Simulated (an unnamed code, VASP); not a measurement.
What PBE and LAK cost for Cu2B

The system is a crystal of composition Cu2B. A run at the LAK level (6 atoms, 5×5×5 k mesh) needed 24 min in VASP, with 1 MPI rank on an Intel Xeon 6975P-C (Granite Rapids).

Starting cell: 6 atoms, space group Fd-3m, edges of 4.644 Å, angles of 60°, 11.80 Å³ per atom. Relaxations of cell and atoms, run with VASP 6.6.1. Settings: plane waves to 600 eV with PAW (B, Cu); a 7×7×7 k mesh; no spin polarisation. Hardware for each run: 1 MPI rank on an Intel Xeon 6975P-C (Granite Rapids).

Method  Relaxed volume (Å³/atom)  Gap (eV)  Wall time
PBE     11.84                     none      1.9 min
RPBE    12.21                     none      3.3 min

No cost ratio is given, since the runs differ in settings.

The starting cell is the same as at the start above. Relaxation of cell and atoms, computed with the unnamed code. Further output: fields on a grid. Settings: plane waves to 420 eV with PAW; a 5×5×5 k mesh; no spin polarisation; LDA. Result: relaxed volume 10.82 Å³/atom, no gap.

Another cell: 6 atoms, edges of 4.587, 4.616 and 4.614 Å, angles of 61°, 60.2° and 62.2°, 11.80 Å³ per atom. Single point with forces, stress and bands on a path, run with VASP 6.6.1. Settings: plane waves to 900 eV with PAW (B_h, Cu); a 5×5×5 k mesh; no spin polarisation. LAK took 24 min with 1 MPI rank on an Intel Xeon 6975P-C (Granite Rapids). Result: no gap, pressure 1.0 GPa, largest force 0.006 eV/Å.

The LAK run was launched with:
    mpirun -np 1 vasp_std > vasp.out

Each time is the wall time of a single run on a host shared with other jobs, which makes it rough. The results hold for the settings shown, and need not be converged.
